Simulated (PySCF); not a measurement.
# Timings for C2H4BO: ωB97X and BHandHLYP

C2H4BO (SMILES C#C[BH2-]O) has 8 atoms, and is taken here with a charge of −1 and with spin multiplicity 1. A run at the BHandHLYP/ma-def2-TZVP level (164 basis functions) finished in 3.4 s in PySCF, on 1 thread of an Arm Neoverse V1. Every run below took under ten seconds.

Neighbour distances include: B–O 1.49 Å, C–C 1.23 Å, B–C 1.60 Å, O–H 0.96 Å. Single points, run with PySCF 2.14.0 (with in-house routines). Settings: ma-def2-TZVP (164 functions); density fitting. Each run used 1 thread of an Arm Neoverse V1.

| Method | Energy (hartree) | HOMO–LUMO gap (eV) | Wall time |
| --- | --- | --- | --- |
| BHandHLYP | −178.66392 | 6.11 | 3.4 s |
| ωB97X-D3(BJ) | −178.83739 | 7.79 | 4.1 s |

Times are wall-clock times, each measured once on a host shared with other jobs, which makes it rough. The results hold for the settings shown, and need not be converged.
